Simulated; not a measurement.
# What HF and r²SCAN cost for CHFSi2

CHFSi2 (SMILES [C]#[Si-](F)[SiH]) has 5 atoms, and is taken here with a charge of −1 and with spin multiplicity 2. A run at the r²SCAN-D4/def2-SVPD level (99 basis functions) took 2.2 s, on 2 threads of an Intel Xeon 6975P-C (Granite Rapids).

Neighbour distances: Si–Si 2.23 Å, Si–F 1.82 Å, Si–C 1.75 Å, Si–H 1.58 Å. Single points, run with an electronic-structure code. Settings: unrestricted. Hardware for each run: 2 threads of an Intel Xeon 6975P-C (Granite Rapids).

| Method | Basis | Energy (hartree) | Wall time | Notes |
| --- | --- | --- | --- | --- |
| r²SCAN-D4 | def2-SVPD (99 functions) | −717.02150 | 2.2 s | no search from other starts |
| HF | STO-3G (29 functions) | −706.79885 | 0.78 s |  |

No cost ratio is given, since the runs differ in settings. ⟨S²⟩ of the unrestricted determinant reaches 1.44, against 0.75 for a pure spin state.

The r²SCAN-D4/def2-SVPD run was launched with `dft run input.yaml --threads 2 --pin off --max-ram 4350MiB --events-out events.jsonl --progress --plain --runs-dir runs`.

Each time is the wall time of a single run on a host shared with other jobs, which makes it rough. The program was a development build of December 2026, and later builds may differ in speed. Unless noted, its times include a search for a lower state from other starts. Results belong to these settings; their convergence is not shown here.
